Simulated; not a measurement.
# MoTl2O4: results and run times by method

The system is a crystal of composition MoTl2O4. A run at the r²SCAN level (14 atoms, 5×5×3 k mesh) took 4.1 min, on 1 thread of an Arm Neoverse V2, building on an earlier run.

Starting cell: 14 atoms, space group C2, edges of 6.306, 6.306 and 8.211 Å, angles of 91.1°, 91.1° and 63.5°, 20.86 Å³ per atom. Relaxation of cell and atoms, run with an electronic-structure code. Settings: plane waves to 420 eV with PAW; a 4×4×4 k mesh; no spin polarisation. PBE took 64 s on 4 threads of an Arm Neoverse V2. Result: relaxed volume 21.21 Å³/atom, gap 3.42 eV.

Another cell: 14 atoms, space group C2, edges of 6.240, 6.240 and 8.116 Å, angles of 89.1°, 89.1° and 62.6°, 20.03 Å³ per atom. Single point with forces, stress, bands on a path, DOS, populations and fields on a grid, run with an electronic-structure code. Settings: plane waves to 500 eV with PAW; a 5×5×3 k mesh; no spin polarisation; started from an earlier run. r²SCAN took 4.1 min on 1 thread of an Arm Neoverse V2. Result: gap 3.72 eV, pressure 2.6 GPa, largest force 3.075 eV/Å.

The forces show that the atoms are well away from equilibrium.

The r²SCAN run was launched with `dft run input.yaml --threads 1 --pin off --max-ram 2560MiB --backend cpu --events-out ev --progress --plain --runs-dir out`.

Times are wall-clock times, each measured once on a shared host, where other jobs can slow it. The program was a development build of December 2026, and later builds may differ in speed. Gaps are read on the k mesh, which can miss the band edges. The results hold for the settings shown, and need not be converged.
